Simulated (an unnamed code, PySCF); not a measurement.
# What r²SCAN cost for C6H4N2

C6H4N2 (SMILES C#Cc1ccnnc1) has 12 atoms, and is taken here as neutral and with spin multiplicity 1.

Neighbour distances: N–N 1.30 Å, C–N 1.31 to 1.32 Å, C–C 1.20 to 1.41 Å, C–H 1.05 to 1.08 Å. Single points, computed with the unnamed code. Hardware for each run: 4 threads of an Arm Neoverse V1.

| Method | Basis | Energy (hartree) | Wall time | Notes |
| --- | --- | --- | --- | --- |
| r²SCAN-D4 | def2-SVP (132 functions) | −339.98089 | 1.6 s | no search from other starts |
| HF | STO-3G (44 functions) | −334.08086 | 0.18 s |  |

No cost ratio is given, since the runs differ in settings.

Another geometry was used too. Neighbour distances: N–N 1.32 Å, C–N 1.32 Å, C–C 1.20 to 1.42 Å, C–H 1.06 to 1.09 Å. NMR calculation, run with PySCF 2.14.0 (with in-house routines). Settings: pcSseg-1 (156 functions); density fitting; continuum solvent, acetonitrile; mPW1PW91. Result: mean C shielding 58.0 ppm, mean H shielding 23.82 ppm, HOMO–LUMO gap 5.22 eV.

The r²SCAN-D4/def2-SVP run was launched with `dft run input.yaml --threads 4 --pin off --max-ram 7830MiB --events-out events.jsonl --progress --plain --runs-dir runs`.

Times are wall-clock times, each measured once on a shared host, where other jobs can slow it. The unnamed code was a development build of December 2026, and later builds may differ in speed. Unless noted, its times include a search for a lower state from other starts. Results belong to these settings; their convergence is not shown here.
